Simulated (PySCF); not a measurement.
# How long does PBE0 take for C6H5F?

C6H5F (SMILES FC1=CC2C=CC12) has 12 atoms, and is taken here as neutral and with spin multiplicity 1. An NMR calculation at the PBE0/pcSseg-1 level (144 basis functions) needed 9.5 s in PySCF, on 1 thread of an Arm Neoverse V2. Every run below took under a minute.

Neighbour distances: C–F 1.32 Å, C–C 1.34 to 1.56 Å, C–H 1.09 to 1.10 Å. NMR calculations, computed with PySCF 2.14.0 (with in-house routines). Settings: pcSseg-1 (144 functions); density fitting. Hardware for each run: 1 thread of an Arm Neoverse V2.
- KT2: 16 s; mean C shielding 73.4 ppm, mean H shielding 25.87 ppm, HOMO–LUMO gap 4.53 eV
- KT3: 15 s; mean C shielding 74.8 ppm, mean H shielding 26.08 ppm, HOMO–LUMO gap 4.58 eV
- BHandHLYP: 8.9 s; mean C shielding 67.6 ppm, mean H shielding 26.17 ppm, HOMO–LUMO gap 8.79 eV
- PBE0: 9.5 s; mean C shielding 69.5 ppm, mean H shielding 25.96 ppm, HOMO–LUMO gap 6.69 eV
- ωB97X-D: 11 s; mean C shielding 69.1 ppm, mean H shielding 26.11 ppm, HOMO–LUMO gap 10.37 eV

On like hardware and at like settings, PBE0 took about 0.59 times as long as KT2. A ratio under one can come from fewer iterations or a quieter host.

Each time is the wall time of a single run on a shared host, where other jobs can slow it. The results hold for the settings shown, and need not be converged.
